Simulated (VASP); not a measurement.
# The cost of calculations on AuB3

The system is a crystal of composition AuB3. A run at the HSE06 level (4 atoms, 3×3×3 k mesh) took 2.1 min in VASP, with 1 MPI rank on an Intel Xeon Platinum 8375C (Ice Lake). Every run below took under five minutes.

Starting cell: 4 atoms, space group R32, edges of 3.578 Å, angles of 89.6°, 11.45 Å³ per atom. Relaxation of cell and atoms, run with VASP 6.6.1. Settings: plane waves to 600 eV with PAW (Au, B); a 5×5×5 k mesh; no spin polarisation. PBE took 3.1 min with 1 MPI rank on an Intel Xeon Platinum 8259CL (Cascade Lake). Result: relaxed volume 10.09 Å³/atom, no gap.

The cell is the same as at the start above. Single point with forces, stress and fields on a grid, computed with VASP 6.6.1. Settings: plane waves to 420 eV with PAW (Au, B); a 3×3×3 k mesh; no spin polarisation. HSE06 took 2.1 min with 1 MPI rank on an Intel Xeon Platinum 8375C (Ice Lake). Result: no gap, pressure −15.4 GPa, largest force 0.675 eV/Å.

The forces show that the atoms are well away from equilibrium. The time of HSE06 includes a first step with PBE, which took 4.4 s.

Each step of the HSE06 run was launched with `mpirun -np 1 vasp_std > vasp.out`.

Times are wall-clock times, each measured once on a host shared with other jobs, which makes it rough. The 3×3×3 mesh is coarse, and a denser one would cost more. Results belong to these settings; their convergence is not shown here.
